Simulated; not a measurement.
# C5H4S: results and run times by method

C5H4S (SMILES S=C1C=CC=C1) has 10 atoms, and is taken here as neutral and with spin multiplicity 3, which need not be its ground state. A run at the CCSD(T)/def2-SVP level (108 basis functions) needed 58 s, on 2 threads of an Arm Neoverse V1. Every run below took under five minutes.

Neighbour distances: C–S 1.69 Å, C–C 1.37 to 1.45 Å, C–H 1.09 Å. Single points, run with an electronic-structure code. Settings: unrestricted. Each run used 2 threads of an Arm Neoverse V1.

| Method | Basis | Energy (hartree) | Correlation energy (hartree) | Wall time | Notes |
| --- | --- | --- | --- | --- | --- |
| MP2 | def2-TZVPP (253 functions) | −590.09931 | −0.89675 | 64 s | 10 frozen orbitals |
| CCSD(T) | def2-SVP (108 functions) | −589.67098 | −0.81592 | 58 s | 10 frozen orbitals |

No ratio is drawn from the two times, since the runs differ in settings. ⟨S²⟩ of the unrestricted determinant reaches 2.17, against 2.00 for a pure spin state.

The CCSD(T)/def2-SVP run was launched with `dft run input.yaml --threads 2 --pin off --max-ram 4350MiB --events-out events.jsonl --progress --plain --runs-dir runs`.

Each time is the wall time of a single run on a shared host, where other jobs can slow it. The program was a development build of December 2026, and later builds may differ in speed. Unless noted, its times include a search for a lower state from other starts. The results hold for the settings shown, and need not be converged.
